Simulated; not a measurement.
Ni3H2: results and run times by method

Ni3H2 has 5 atoms, and is taken here as neutral and with spin multiplicity 3, which need not be its ground state. A run at the RPA@PBE/def2-TZVP level (147 basis functions) took 31 s, on 4 threads of an Arm Neoverse N1, building on an earlier run.

Neighbour distances: Ni–Ni 2.31 to 2.59 Å, Ni–H 1.64 to 1.70 Å. Single points, computed with an electronic-structure code. Settings: unrestricted; no search from other starts. Each run used 4 threads of an Arm Neoverse N1.

Method     Basis                      Energy (hartree)  Correlation energy (hartree)  Wall time  Notes
PBE-D4     def2-TZVP (147 functions)  −4525.51287       –                             35 s       started from an earlier run
revPBE-D4  def2-TZVP (147 functions)  −4525.94289       –                             32 s       started from an earlier run
r²SCAN-D4  def2-TZVP (147 functions)  −4526.14189       –                             1.9 min    started from an earlier run
HF         STO-3G (56 functions)      −4471.60316       –                             7.0 s
B3LYP-D4   def2-TZVP (147 functions)  −4526.32176       –                             27 s       started from an earlier run
BHLYP-D4   def2-TZVP (147 functions)  −4525.97825       –                             34 s       started from an earlier run
PBE0-D4    def2-TZVP (147 functions)  −4525.45073       –                             21 s       started from an earlier run
RPA@PBE    def2-TZVP (147 functions)  −4523.90608       −2.88618                      31 s       15 frozen orbitals; started from an earlier run

No ratio to PBE-D4/def2-TZVP is drawn for the higher levels, because of a start from an earlier run. ⟨S²⟩ of the unrestricted determinant reaches 7.20, against 2.00 for a pure spin state.

The RPA@PBE/def2-TZVP run was launched with:
    dft run in.yaml --threads 4 --pin off --events-out ev --progress --plain --max-ram 3916MiB

Times are wall-clock times, each measured once on a shared host, where other jobs can slow it. The times of the program are those of a development build of December 2026. Results belong to these settings; their convergence is not shown here.
